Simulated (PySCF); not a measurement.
Timings for C6H7N: KT3, PBE0 and more

C6H7N (SMILES C#CCCCC#N) has 14 atoms, and is taken here as neutral and with spin multiplicity 1. An NMR calculation at the PBE0/pcSseg-2 level (350 basis functions) finished in 78 s in PySCF, on 1 thread of an Intel Xeon Platinum 8375C (Ice Lake). Every run below took under five minutes.

Neighbour distances: C–N 1.15 Å, C–C 1.20 to 1.53 Å, C–H 1.06 to 1.10 Å. NMR calculations, run with PySCF 2.14.0 (with in-house routines). Settings: pcSseg-2 (350 functions); density fitting. Hardware for each run: 1 thread of an Intel Xeon Platinum 8375C (Ice Lake).

Method   Mean C shielding (ppm)  Mean H shielding (ppm)  HOMO–LUMO gap (eV)  Wall time  Notes
KT3      128.3                   29.34                   6.03                93 s
B97-2    126.7                   29.46                   7.91                58 s
PBE0     126.1                   29.36                   8.17                78 s       also field gradients and fields on a grid
ωB97X-D  126.0                   29.51                   11.75               83 s

With matching settings and hardware, ωB97X-D took about 0.89 times as long as KT3. A ratio under one can come from fewer iterations or a quieter host. No ratio to KT3 is drawn for PBE0, since the runs differ in settings.

Each time is the wall time of a single run on a host shared with other jobs, which makes it rough. The results hold for the settings shown, and need not be converged.
